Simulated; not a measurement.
# NaLiBCl: results and run times by method

NaLiBCl has 4 atoms, and is taken here as neutral and with spin multiplicity 1. A run at the CCSD(T)/aug-cc-pVDZ level (100 basis functions) needed 10 s, on 1 thread of an Intel Xeon at 2.7 GHz. Every run below took under a minute.

Neighbour distances: Na–Cl 2.98 Å, B–Cl 1.58 Å, Na–Li 2.56 Å. Single points, computed with an electronic-structure code. Settings: aug-cc-pVDZ (100 functions). Each one ran with 1 thread of an Intel Xeon at 2.7 GHz.

| Method | Energy (hartree) | Correlation energy (hartree) | Wall time | Notes |
| --- | --- | --- | --- | --- |
| BLYP | −654.74612 | – | 4.5 s |  |
| PBE | −654.39003 | – | 6.0 s |  |
| B97M-V | −654.64535 | – | 15 s |  |
| HF | −653.40037 | – | 1.2 s |  |
| B3LYP-D3(BJ) | −654.80636 | – | 3.9 s |  |
| PBE0 | −654.45015 | – | 4.5 s |  |
| ωB97M-V | −654.70918 | – | 16 s |  |
| B2PLYP | −654.45748 | – | 6.9 s | 7 frozen orbitals |
| MP2 | −653.63374 | −0.23335 | 3.3 s | 7 frozen orbitals |
| RPA@PBE | −653.80723 | −0.43304 | 8.7 s | 7 frozen orbitals |
| CCSD(T) | −653.67972 | −0.27934 | 10 s | 7 frozen orbitals |

With matching settings and hardware, ωB97M-V took about 14 times as long as HF. No ratio to HF is drawn for some of the others, because of different settings or searches for a lower state. MP2 gives 84 % of the correlation energy of CCSD(T).

The CCSD(T) run was launched with `dft run run.yaml --threads 1 --pin off --max-ram 2610MiB --events-out events.jsonl --progress --plain --runs-dir runs`.

Times are wall-clock times, each measured once on a host shared with other jobs, which makes it rough. The times of the program are those of a development build of December 2026. Unless noted, its times include a search for a lower state from other starts. Results belong to these settings; their convergence is not shown here.
